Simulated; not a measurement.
# The cost of calculations on CH5Cl

CH5Cl (SMILES C.Cl) has 7 atoms, and is taken here as neutral and with spin multiplicity 1. A run at the CCSD(T)/def2-TZVPPD level (173 basis functions) finished in 18 s, on 2 threads of an Intel Xeon Platinum 8488C (Sapphire Rapids).

Neighbour distances: Cl–H 1.28 Å, C–H 1.09 Å. No bond of normal length joins HCl and CH4, which come within 2.38 Å. Single points, run with an electronic-structure code. Hardware for each run: 2 threads of an Intel Xeon Platinum 8488C (Sapphire Rapids).

| Method | Basis | Energy (hartree) | Correlation energy (hartree) | HOMO–LUMO gap (eV) | Wall time | Notes |
| --- | --- | --- | --- | --- | --- | --- |
| BLYP-D4 | def2-TZVPPD (173 functions) | −501.32186 | – | – | 1.4 s |  |
| PBE-D4 | def2-TZVPPD (173 functions) | −501.09694 | – | – | 1.5 s |  |
| B97M-V | def2-TZVPPD (173 functions) | −501.23185 | – | – | 4.0 s |  |
| r²SCAN-D4 | def2-TZVPPD (173 functions) | −501.29020 | – | – | 2.3 s |  |
| HF | STO-3G (19 functions) | −494.86109 | – | – | 0.10 s |  |
| HSE06-D4 | def2-TZVPPD (173 functions) | −501.13405 | – | – | 2.1 s |  |
| PBE0-D4 | def2-TZVPPD (173 functions) | −501.14515 | – | 9.37 | 1.8 s |  |
| ωB97M-V | def2-TZVPPD (173 functions) | −501.28629 | – | – | 4.2 s |  |
| B2PLYP | def2-TZVPPD (173 functions) | −501.17771 | – | – | 2.7 s | 6 frozen orbitals |
| MP2 | def2-QZVPPD (307 functions) | −500.76472 | −0.43652 | – | 9.0 s | 6 frozen orbitals |
| CCSD(T) | def2-TZVPPD (173 functions) | −500.77526 | −0.46162 | – | 18 s | 6 frozen orbitals |

On like hardware and at like settings, ωB97M-V/def2-TZVPPD took about 2.8 times as long as PBE-D4/def2-TZVPPD, B2PLYP/def2-TZVPPD about 1.8 times and CCSD(T)/def2-TZVPPD about 12 times. No ratio to PBE-D4/def2-TZVPPD is drawn for MP2/def2-QZVPPD, since the runs differ in settings.

The CCSD(T)/def2-TZVPPD run was launched with `dft run in.yaml --threads 2 --pin off --events-out ev --progress --plain --max-ram 5222MiB`.

Times are wall-clock times, each measured once on a host shared with other jobs, which makes it rough. The times of the program are those of a development build of December 2026. Unless noted, its times include a search for a lower state from other starts. Results belong to these settings; their convergence is not shown here.
